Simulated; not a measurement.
# The cost of calculations on Zr27ZnC4H10O54

The system is a slab of composition Zr27ZnC4H10O54. A run at the HSE06-D3(BJ) level (96 atoms, 1×1×1 k mesh) finished in 14 s, on one NVIDIA H100 GPU and 4 threads of an AMD EPYC 7R13 (Zen 3). Every run below took under a minute.

Cell: 96 atoms, edges of 10.798, 10.798 and 22.847 Å, angles of 90°, 90° and 60°. Single points, run with an electronic-structure code. Settings: a 1×1×1 k mesh; no spin polarisation. Each run used one NVIDIA H100 GPU and 4 threads of an AMD EPYC 7R13 (Zen 3).

| Method | Basis | Gap (eV) | Largest force (eV/Å) | Wall time | Notes |
| --- | --- | --- | --- | --- | --- |
| PBE | PAW, 420 eV | 2.31 | 0.635 | 4.2 s | also forces |
| r²SCAN | PAW, 500 eV | 2.71 | 0.665 | 4.9 s | also forces |
| HSE06-D3(BJ) | PAW, 420 eV | 3.67 | – | 14 s |  |

No ratio to PBE is drawn for r²SCAN or HSE06-D3(BJ), since the runs differ in settings. The gap is 1.36 eV wider with HSE06-D3(BJ) than with PBE. The forces show that the atoms are well away from equilibrium.

Each time is the wall time of a single run on a host shared with other jobs, which makes it rough. Other jobs may have used the GPU too. The times of the program are those of a development build of December 2026. Gaps lie between the cell's highest filled and lowest empty level on the k mesh. Results belong to these settings; their convergence is not shown here.
